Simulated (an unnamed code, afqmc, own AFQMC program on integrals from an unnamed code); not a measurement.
# The cost of calculations on CH3Si

CH3Si has 5 atoms, and is taken here with a charge of +1 and with spin multiplicity 1. A run at the CCSDTQ/cc-pVDZ level (47 basis functions) took 17 s in the unnamed code, on one NVIDIA H100 GPU and 1 thread of an AMD EPYC 7R13 (Zen 3).

Neighbour distances: Si–C 1.89 Å, Si–H 1.49 Å. Single points, computed with the unnamed code.

| Method | Basis | Energy (hartree) | Correlation energy (hartree) | Wall time | Hardware | Notes |
| --- | --- | --- | --- | --- | --- | --- |
| PBE | cc-pVTZ (106 functions) | −328.63963 | – | 13 s | 1 thread, AMD EPYC 7R13 (Zen 3) | unrestricted |
| r²SCAN | cc-pVTZ (106 functions) | −328.79425 | – | 32 s | 1 thread, AMD EPYC 7R13 (Zen 3) | unrestricted; also forces |
| HF | cc-pVTZ (106 functions) | −328.06461 | – | 4.5 s | 1 thread, AMD EPYC 7R13 (Zen 3) | unrestricted |
| B3LYP | cc-pVTZ (106 functions) | −328.87450 | – | 9.0 s | 1 thread, AMD EPYC 7R13 (Zen 3) | unrestricted |
| BHLYP | cc-pVTZ (106 functions) | −328.83116 | – | 9.0 s | 1 thread, AMD EPYC 7R13 (Zen 3) | unrestricted |
| HSE06 | cc-pVDZ (47 functions) | −328.63892 | – | 7.0 s | 1 thread, Arm Neoverse V1 | unrestricted |
| B2PLYP | cc-pVTZ (106 functions) | −328.68659 | – | 13 s | 1 thread, AMD EPYC 7R13 (Zen 3) | 6 frozen orbitals; unrestricted |
| MP2 | cc-pVDZ (47 functions) | −328.19784 | −0.15850 | 2.0 s | 1 thread, Arm Neoverse V1 | no frozen orbitals; unrestricted; density fitting; also forces |
| RPA@PBE | cc-pVTZ (106 functions) | −328.47395 | −0.46187 | 21 s | 1 thread, AMD EPYC 7R13 (Zen 3) | 6 frozen orbitals; unrestricted |
| FIC-NEVPT4(SD)(6,4) | 6-31G (28 functions) | −328.07265 | – | 1.0 s | 1 thread, Arm Neoverse V1 | frozen core |
| CCSD(T) | cc-pVTZ (106 functions) | −328.31021 | −0.24558 | 58 s | 1 × NVIDIA H100 + 2 threads, AMD EPYC 7R13 (Zen 3) | 6 frozen orbitals; unrestricted; also forces |
| CCSDT(Q) | cc-pVTZ (106 functions) | −328.31394 | −0.27226 | 15 s | 1 × NVIDIA H100 + 2 threads, AMD EPYC 7R13 (Zen 3) | 6 frozen orbitals |
| CCSDTQ | cc-pVDZ (47 functions) | −328.25076 | −0.23263 | 17 s | 1 × NVIDIA H100 + 1 thread, AMD EPYC 7R13 (Zen 3) | 6 frozen orbitals |

No ratio to PBE/cc-pVTZ is drawn for the higher levels, because of different hardware or settings or searches for a lower state. ⟨S²⟩ of the unrestricted determinant reaches 0.79, against 0.00 for a pure spin state. The T1 diagnostic reaches 0.083, so coupled cluster is less dependable here than usual.

The geometry is the same as above. Single point, run with afqmc (an in-house AFQMC program). Settings: cc-pVDZ (47 functions); unrestricted; 10 correlated electrons; integrals made beforehand. AFQMC/CISD (phaseless, with the CISD trial state; statistical error 0.14 millihartree) result: energy −328.25040 hartree.

The CCSDTQ/cc-pVDZ run was launched with `dft run in.yaml --threads 1 --pin off --events-out ev --progress --plain --max-ram 24576MiB --backend cuda --devices 0, --max-vram 18GiB`.

Each time is the wall time of a single run on a host shared with other jobs, which makes it rough. Other jobs may have used the GPU too. The times of the unnamed code are those of a development build of December 2026. Unless noted, its times include a search for a lower state from other starts. The results hold for the settings shown, and need not be converged.
